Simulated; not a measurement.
# MgBSiH3: results and run times by method

MgBSiH3 has 6 atoms, and is taken here as neutral and with spin multiplicity 1. A run at the CCSD(T)/def2-TZVPP level (147 basis functions) needed 21 s, on 2 threads of an Arm Neoverse V1. Every run below took under a minute.

Neighbour distances include: Mg–Si 2.89 Å, B–Si 1.84 Å, Mg–B 2.21 Å, Si–H 1.49 Å. Single points, run with an electronic-structure code. Settings: def2-TZVPP (147 functions). Each one ran with 2 threads of an Arm Neoverse V1.
- PBE-D4: 2.0 s; energy −515.83107 hartree
- r²SCAN-D4: 4.1 s; energy −516.06757 hartree
- B3LYP-D4: 2.5 s; energy −516.19667 hartree
- PBE0-D4: 2.3 s; energy −515.87721 hartree, HOMO–LUMO gap 2.54 eV
- ωB97M-V: 8.0 s; energy −516.08244 hartree
- CCSD(T) (7 frozen orbitals): 21 s; energy −515.36255 hartree, correlation energy −0.49687 hartree

On like hardware and at like settings, r²SCAN-D4 took about 2.1 times as long as PBE-D4, ωB97M-V about 4.1 times and CCSD(T) about 10 times.

The CCSD(T) run was launched with `dft run in.yaml --threads 2 --pin off --events-out ev --progress --plain --max-ram 4352MiB`.

Each time is the wall time of a single run on a host shared with other jobs, which makes it rough. The times of the program are those of a development build of December 2026. Unless noted, its times include a search for a lower state from other starts. The results hold for the settings shown, and need not be converged.
